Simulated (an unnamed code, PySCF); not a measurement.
# What MP2 cost for SnH3Cl

SnH3Cl has 5 atoms, and is taken here as neutral and with spin multiplicity 1. A run at the MP2/def2-QZVPP level (242 basis functions) finished in 9.1 s in PySCF, on 1 thread of an Intel Xeon at 2.6 GHz (Ice Lake).

Neighbour distances at the start: Sn–Cl 2.41 Å, Sn–H 1.80 Å, H–H 0.71 Å. No bond of normal length joins SnHCl and H2, which come within 2.95 Å. Geometry optimisation, computed with the unnamed code. Settings: def2-mTZVP (67 functions); core potential; PBE0-D4. Result: energy −676.15974 hartree, dipole 3.05 D.

Another geometry was used too. Neighbour distances: Sn–Cl 2.38 Å, Sn–H 1.78 Å, H–H 0.76 Å. No bond of normal length joins SnHCl and H2, which come within 2.47 Å. Single point, computed with PySCF 2.14.0. Settings: def2-QZVPP (242 functions); density fitting; core potential. MP2 (9 frozen orbitals) took 9.1 s on 1 thread of an Intel Xeon at 2.6 GHz (Ice Lake). Result: energy −675.39614 hartree, correlation energy −0.76488 hartree.

The MP2/def2-QZVPP run was launched with `python input.py`.

Times are wall-clock times, each measured once on a shared host, where other jobs can slow it. Results belong to these settings; their convergence is not shown here.
